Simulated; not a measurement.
# How long does CCSD(T) take for CH4AlInS?

CH4AlInS has 8 atoms, and is taken here as neutral and with spin multiplicity 1. A run at the CCSD(T)/def2-SVP level (96 basis functions) took 11 s, on 2 threads of an Arm Neoverse N1.

Neighbour distances include: In–S 2.69 Å, In–Al 3.20 Å, Al–S 2.34 Å, C–S 1.88 Å. Single points, computed with an electronic-structure code. Settings: core potential. Each run used 2 threads of an Arm Neoverse N1.

| Method | Basis | Energy (hartree) | Correlation energy (hartree) | HOMO–LUMO gap (eV) | Dipole (D) | Wall time | Notes |
| --- | --- | --- | --- | --- | --- | --- | --- |
| PBE0 | def2-TZVPD (218 functions) | −871.05103 | – | 4.52 | 2.56 | 18 s | also forces |
| MP2 | def2-TZVPP (221 functions) | −869.64417 | −0.71130 | – | – | 11 s | 15 frozen orbitals |
| CCSD(T) | def2-SVP (96 functions) | −869.13895 | −0.47713 | – | – | 11 s | 15 frozen orbitals |

No ratio to PBE0/def2-TZVPD is drawn for MP2/def2-TZVPP or CCSD(T)/def2-SVP, since the runs differ in settings.

The CCSD(T)/def2-SVP run was launched with `dft run input.yaml --threads 2 --pin off --max-ram 4350MiB --events-out events.jsonl --progress --plain --runs-dir runs`.

Times are wall-clock times, each measured once on a shared host, where other jobs can slow it. The program was a development build of December 2026, and later builds may differ in speed. Unless noted, its times include a search for a lower state from other starts. Results belong to these settings; their convergence is not shown here.
